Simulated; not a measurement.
# GaSi2NH6F2 at 2 levels of theory: results, times and hardware

GaSi2NH6F2 (SMILES [F][Ga]([F])[SiH2]N[SiH3]) has 12 atoms, and is taken here as neutral and with spin multiplicity 1. A run at the r²SCAN-D4/def2-SVP level (140 basis functions) finished in 4.2 s, on 2 threads of an Arm Neoverse V1.

Neighbour distances include: Ga–Si 2.40 Å, Ga–F 1.80 Å, Si–N 1.72 to 1.76 Å, Si–H 1.46 to 1.47 Å. Single points, run with an electronic-structure code. Each run used 2 threads of an Arm Neoverse V1.

| Method | Basis | Energy (hartree) | HOMO–LUMO gap (eV) | Wall time | Notes |
| --- | --- | --- | --- | --- | --- |
| r²SCAN-D4 | def2-SVP (140 functions) | −2761.20855 | 4.52 | 4.2 s | no search from other starts |
| HF | STO-3G (57 functions) | −2725.43653 | – | 0.56 s |  |

No ratio is drawn from the two times, since the runs differ in settings.

The r²SCAN-D4/def2-SVP run was launched with `dft run input.yaml --threads 2 --pin off --max-ram 6090MiB --events-out events.jsonl --progress --plain --runs-dir runs`.

Each time is the wall time of a single run on a shared host, where other jobs can slow it. The program was a development build of December 2026, and later builds may differ in speed. Unless noted, its times include a search for a lower state from other starts. The results hold for the settings shown, and need not be converged.
